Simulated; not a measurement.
What PBE and CCSD(T) cost for CH4ClGe

CH4ClGe has 7 atoms, and is taken here with a charge of +1 and with spin multiplicity 1. A run at the CCSD(T)/def2-TZVPP level (177 basis functions) needed 68 s, on 2 threads of an Arm Neoverse V1. Every run below took under five minutes.

Neighbour distances: Ge–C 2.02 Å, C–Cl 1.70 Å, Ge–H 1.53 Å, Cl–H 1.32 Å. Single points, computed with an electronic-structure code. Settings: def2-TZVPP (177 functions). Each run used 2 threads of an Arm Neoverse V1.

Method     Energy (hartree)  Correlation energy (hartree)  HOMO–LUMO gap (eV)  Wall time  Notes
PBE-D4     −2576.69366       –                             –                   2.3 s
r²SCAN-D4  −2577.18084       –                             –                   5.5 s
B3LYP-D4   −2577.31678       –                             –                   3.3 s
PBE0-D4    −2576.78238       –                             3.64                3.2 s
ωB97M-V    −2577.07729       –                             –                   11 s
CCSD(T)    −2575.27095       −0.65446                      –                   68 s       15 frozen orbitals

With matching settings and hardware, r²SCAN-D4 took about 2.4 times as long as PBE-D4, ωB97M-V about 4.8 times and CCSD(T) about 29 times.

The CCSD(T) run was launched with:
    dft run in.yaml --threads 2 --pin off --events-out ev --progress --plain --max-ram 4352MiB

Times are wall-clock times, each measured once on a host shared with other jobs, which makes it rough. The times of the program are those of a development build of December 2026. Unless noted, its times include a search for a lower state from other starts. Results belong to these settings; their convergence is not shown here.
